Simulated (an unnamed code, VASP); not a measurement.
# How long does r²SCAN take for Ba3SnS4?

The system is a crystal of composition Ba3SnS4. A relaxation of cell and atoms at the r²SCAN+rVV10 level (8 atoms, 6×6×6 k mesh) took 7.2 min in the unnamed code, on 4 threads of an Arm Neoverse V2.

Starting cell: 8 atoms, space group I-42m, edges of 8.247 Å, angles of 130.8°, 130.8° and 72.1°, 39.24 Å³ per atom. Relaxation of cell and atoms, run with the unnamed code. Further output: fields on a grid. Settings: plane waves to 500 eV with PAW; a 6×6×6 k mesh; no spin polarisation. r²SCAN+rVV10 took 7.2 min on 4 threads of an Arm Neoverse V2. Result: relaxed volume 32.55 Å³/atom, gap 1.20 eV.

The cell is the same as at the start above. Single point with forces, stress and fields on a grid, computed with VASP 6.6.1. Settings: plane waves to 500 eV with PAW (Ba_sv, S, Sn_d); a 6×6×6 k mesh; no spin polarisation; PBEsol. Result: gap 1.63 eV, pressure 0.4 GPa, largest force 0.079 eV/Å.

The r²SCAN+rVV10 run was launched with `dft run input.yaml --threads 4 --pin off --max-ram 4608MiB --backend cpu --events-out ev --progress --plain --runs-dir out`.

Times are wall-clock times, each measured once on a host shared with other jobs, which makes it rough. The times of the unnamed code are those of a development build of December 2026. Gaps are read on the k mesh, which can miss the band edges. The results hold for the settings shown, and need not be converged.
